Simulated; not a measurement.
# MgGeSiH4: results and run times by method

MgGeSiH4 has 7 atoms, and is taken here as neutral and with spin multiplicity 3, which need not be its ground state. A run at the PBE0/def2-TZVPD level (168 basis functions) needed 18 s, on 1 thread of an Arm Neoverse V2. Every run below took under a minute.

Neighbour distances: Ge–Si 2.47 Å, Mg–Ge 2.55 Å, Ge–H 1.61 Å, Si–H 1.50 Å. Single point, run with an electronic-structure code. Settings: def2-TZVPD (168 functions); unrestricted. PBE0 took 18 s on 1 thread of an Arm Neoverse V2. Result: energy −2568.41473 hartree.

Another geometry was used too. Neighbour distances: Ge–Si 2.39 Å, Mg–Ge 2.40 Å, Ge–H 1.65 Å, Si–H 1.47 to 1.50 Å. Single point, computed with an electronic-structure code. Settings: def2-SVP (88 functions); unrestricted; no search from other starts. r²SCAN-D4 took 5.7 s on 1 thread of an Arm Neoverse V2. Result: energy −2568.41219 hartree.

The PBE0/def2-TZVPD run was launched with `dft run input.yaml --threads 1 --pin off --max-ram 2610MiB --events-out events.jsonl --progress --plain --runs-dir runs`.

Each time is the wall time of a single run on a shared host, where other jobs can slow it. The times of the program are those of a development build of December 2026. Unless noted, its times include a search for a lower state from other starts. Results belong to these settings; their convergence is not shown here.
